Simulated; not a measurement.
# C3H5Be: results and run times by method

C3H5Be has 9 atoms, and is taken here as neutral and with spin multiplicity 2. A run at the r²SCAN-D4/def2-SVP level (76 basis functions) took 5.1 s, on 1 thread of an Intel Xeon Platinum 8375C (Ice Lake).

Neighbour distances: C–C 1.21 to 1.45 Å, Be–C 1.74 Å, C–H 1.09 Å, Be–H 1.30 to 1.35 Å. Single points, computed with an electronic-structure code. Settings: unrestricted. Each run used 1 thread of an Intel Xeon Platinum 8375C (Ice Lake).
- r²SCAN-D4 (def2-SVP, 76 functions; no search from other starts): 5.1 s; energy −131.72243 hartree
- HF (STO-3G, 25 functions): 0.53 s; energy −129.37357 hartree

No cost ratio is given, since the runs differ in settings.

The r²SCAN-D4/def2-SVP run was launched with `dft run input.yaml --threads 1 --pin off --max-ram 2610MiB --events-out events.jsonl --progress --plain --runs-dir runs`.

Each time is the wall time of a single run on a shared host, where other jobs can slow it. The program was a development build of December 2026, and later builds may differ in speed. Unless noted, its times include a search for a lower state from other starts. The results hold for the settings shown, and need not be converged.
